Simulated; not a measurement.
The cost of calculations on C3CoNO4

C3CoNO4 has 9 atoms, and is taken here with a charge of +1 and with spin multiplicity 2. A run at the CCSD(T)/def2-SVP level (143 basis functions) finished in 3.0 min, on 4 threads of an Intel Xeon 6975P-C (Granite Rapids), building on an earlier run.

Neighbour distances: Co–N 1.64 Å, Co–C 1.79 Å, N–O 1.15 Å, C–O 1.15 Å. Single points, computed with an electronic-structure code. Settings: unrestricted; no search from other starts. Each run used 4 threads of an Intel Xeon 6975P-C (Granite Rapids).

Method     Basis                      Energy (hartree)  Correlation energy (hartree)  Wall time  Notes
PBE-D4     def2-TZVP (293 functions)  −1851.99982       –                             14 s       started from an earlier run
r²SCAN-D4  def2-TZVP (293 functions)  −1852.44647       –                             85 s       started from an earlier run
PBE0-D4    def2-TZVP (293 functions)  −1851.89132       –                             42 s
CCSD(T)    def2-SVP (143 functions)   −1849.70114       −1.78060                      3.0 min    13 frozen orbitals; started from an earlier run

No ratio to PBE-D4/def2-TZVP is drawn for r²SCAN-D4/def2-TZVP, PBE0-D4/def2-TZVP or CCSD(T)/def2-SVP, because of different settings or a start from an earlier run. ⟨S²⟩ of the unrestricted determinant reaches 1.89, against 0.75 for a pure spin state. The T1 diagnostic reaches 0.058, so coupled cluster is less dependable here than usual.

The CCSD(T)/def2-SVP run was launched with:
    dft run in.yaml --threads 4 --pin off --events-out ev --progress --plain --max-ram 8704MiB

Each time is the wall time of a single run on a host shared with other jobs, which makes it rough. The times of the program are those of a development build of December 2026. Results belong to these settings; their convergence is not shown here.
